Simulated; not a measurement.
# Timings for Co2Zn: PBE and r²SCAN

The system is a crystal of composition Co2Zn. A relaxation of cell and atoms at the r²SCAN level (3 atoms, 24×24×8 k mesh) took 12 min, on 1 thread of an Arm Neoverse V2.

Starting cell: 3 atoms, space group P-3m1, edges of 2.570, 2.570 and 6.207 Å, angles of 90°, 90° and 120°, 11.83 Å³ per atom. Relaxations of cell and atoms, run with an electronic-structure code. Further output: populations. Settings: a 24×24×8 k mesh; spin-polarised.
- PBE (plane waves to 420 eV with PAW): 7.4 min on 1 thread of an AMD EPYC 7R43 (Zen 3); relaxed volume 11.81 Å³/atom, no gap, net moment 3.06 μB
- r²SCAN (plane waves to 500 eV with PAW): 12 min on 1 thread of an Arm Neoverse V2; relaxed volume 11.58 Å³/atom, no gap, net moment 3.48 μB

No cost ratio is given, since the runs differ in hardware and settings.

The r²SCAN run was launched with `dft run input.yaml --threads 1 --pin off --max-ram 2560MiB --backend cpu --events-out ev --progress --plain --runs-dir out`.

Each time is the wall time of a single run on a shared host, where other jobs can slow it. The program was a development build of December 2026, and later builds may differ in speed. With spin, its times can include a search for a lower state. Some runs may not have reached the lowest state. Results belong to these settings; their convergence is not shown here.
